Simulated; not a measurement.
How long does r²SCAN take for LaAlH6?

The system is a crystal of composition LaAlH6. A relaxation of cell and atoms at the r²SCAN+rVV10 level (8 atoms, 6×6×6 k mesh) needed 33 s, on 4 threads of an Arm Neoverse V1. Every run below took under a minute.

Starting cell: 8 atoms, space group R-3, edges of 4.231 Å, angles of 97.9°, 9.17 Å³ per atom. Relaxation of cell and atoms, computed with an electronic-structure code. Settings: plane waves to 500 eV with PAW; a 6×6×6 k mesh; no spin polarisation. r²SCAN+rVV10 took 33 s on 4 threads of an Arm Neoverse V1. Result: relaxed volume 9.46 Å³/atom, gap 3.11 eV.

Starting cell: 8 atoms, space group R-3, edges of 4.304 Å, angles of 98°, 9.64 Å³ per atom. Relaxation of cell and atoms, run with an electronic-structure code. Further output: fields on a grid. Settings: plane waves to 420 eV with PAW; a 6×6×6 k mesh; no spin polarisation. PBEsol took 12 s on 4 threads of an Arm Neoverse V1. Result: relaxed volume 9.17 Å³/atom, gap 2.62 eV.

The r²SCAN+rVV10 run was launched with:
    dft run input.yaml --threads 4 --pin off --max-ram 4608MiB --backend cpu --events-out ev --progress --plain --runs-dir out

Each time is the wall time of a single run on a host shared with other jobs, which makes it rough. The times of the program are those of a development build of December 2026. Gaps are read on the k mesh, which can miss the band edges. The results hold for the settings shown, and need not be converged.
